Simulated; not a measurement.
# C3H9NdO3 at 6 levels of theory: results, times and hardware

C3H9NdO3 has 16 atoms, and is taken here as neutral and with spin multiplicity 4, which need not be its ground state. A run at the MP2/def2-TZVP level (333 basis functions) finished in 3.1 min, on 4 threads of an Arm Neoverse V2, building on an earlier run. Every run below took under ten minutes.

Neighbour distances: Nd–O 2.11 Å, C–O 1.39 Å, C–H 1.12 Å. Single points, computed with an electronic-structure code. Settings: def2-TZVP (333 functions); unrestricted; no search from other starts; core potential; started from an earlier run. Each run used 4 threads of an Arm Neoverse V2.
- PBE-D4: 43 s; energy −906.66160 hartree
- r²SCAN-D4 (also forces): 5.1 min; energy −906.96093 hartree, dipole 2.56 D
- HF: 2.1 min; energy −903.41530 hartree
- CAM-B3LYP-D4: 6.7 min; energy −906.90668 hartree
- PBE0-D4 (also forces): 4.8 min; energy −906.62782 hartree, dipole 2.67 D
- MP2 (10 frozen orbitals): 3.1 min; energy −905.53687 hartree, correlation energy −2.12156 hartree

No ratio to PBE-D4 is drawn for the higher levels, because of different settings or a start from an earlier run.

The MP2 run was launched with `dft run in.yaml --threads 4 --pin off --events-out ev --progress --plain --max-ram 6963MiB`.

Each time is the wall time of a single run on a host shared with other jobs, which makes it rough. The times of the program are those of a development build of December 2026. Results belong to these settings; their convergence is not shown here.
